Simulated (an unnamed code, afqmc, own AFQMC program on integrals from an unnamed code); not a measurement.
# The cost of calculations on ZrB

ZrB has 2 atoms, and is taken here as neutral and with spin multiplicity 4, which need not be its ground state. A run at the full CI/def2-SVP level (45 basis functions) finished in 8.4 min in the unnamed code, on one NVIDIA H100 GPU and 5 threads of an AMD EPYC 7R13 (Zen 3).

Neighbour distances: Zr–B 2.04 Å. Single points, run with the unnamed code. Settings: def2-SVP (45 functions); core potential.

| Method | Energy (hartree) | Correlation energy (hartree) | Wall time | Hardware | Notes |
| --- | --- | --- | --- | --- | --- |
| PBE | −71.59234 | – | 12 s | 1 thread, AMD EPYC 7R13 (Zen 3) | unrestricted |
| B97M-V | −71.63212 | – | 53 s | 1 thread, AMD EPYC 7R13 (Zen 3) | unrestricted |
| r²SCAN | −71.62251 | – | 34 s | 1 thread, AMD EPYC 7R13 (Zen 3) | unrestricted |
| HF | −70.96699 | – | 3.6 s | 1 thread, AMD EPYC 7R13 (Zen 3) | unrestricted |
| B3LYP | −71.63243 | – | 8.0 s | 1 thread, AMD EPYC 7R13 (Zen 3) | unrestricted |
| PBE0 | −71.56654 | – | 5.5 s | 1 thread, AMD EPYC 7R13 (Zen 3) | unrestricted |
| ωB97M-V | −71.50871 | – | 31 s | 1 thread, AMD EPYC 7R13 (Zen 3) | unrestricted |
| B2PLYP | −71.41457 | – | 36 s | 1 thread, AMD EPYC 7R13 (Zen 3) | 5 frozen orbitals; unrestricted |
| RPA@PBE | −71.20334 | −0.26877 | 11 s | 1 thread, AMD EPYC 7R13 (Zen 3) | 5 frozen orbitals; unrestricted |
| CCSD(T) | −71.11450 | −0.17061 | 13 s | 1 thread, AMD EPYC 7R13 (Zen 3) | 5 frozen orbitals; restricted open-shell |
| CCSDT(Q) | −71.11820 | −0.17430 | 34 s | 1 thread, AMD EPYC 7R13 (Zen 3) | 5 frozen orbitals; restricted open-shell |
| CCSDTQ | −71.11827 | −0.17438 | 27 s | 1 × NVIDIA H100 + 5 threads, AMD EPYC 7R13 (Zen 3) | 5 frozen orbitals; restricted open-shell |
| full CI | −71.11856 | – | 8.4 min | 1 × NVIDIA H100 + 5 threads, AMD EPYC 7R13 (Zen 3) | 5 frozen orbitals; restricted open-shell |

No ratio to PBE is drawn for the higher levels, because of different hardware or settings or searches for a lower state. ⟨S²⟩ of the unrestricted determinant reaches 4.60, against 3.75 for a pure spin state. CCSDTQ lies 3.77 millihartree below CCSD(T). The T1 diagnostic reaches 0.069, so coupled cluster is less dependable here than usual.

Another geometry was used too. Neighbour distances: Zr–B 2.02 Å. Single point, run with afqmc (an in-house AFQMC program). Settings: def2-TZVP (71 functions); unrestricted; 7 correlated electrons; integrals made beforehand. AFQMC/HF (phaseless, with the HF trial state; statistical error 0.79 millihartree) result: energy −71.16187 hartree.

The full CI/def2-SVP run was launched with `dft run in.yaml --threads 5 --pin off --events-out ev --progress --plain --max-ram 90624MiB --backend cuda --devices 0, --max-vram 75GiB`.

Times are wall-clock times, each measured once on a shared host, where other jobs can slow it. Other jobs may have used the GPU too. The unnamed code was a development build of December 2026, and later builds may differ in speed. Unless noted, its times include a search for a lower state from other starts. Results belong to these settings; their convergence is not shown here.
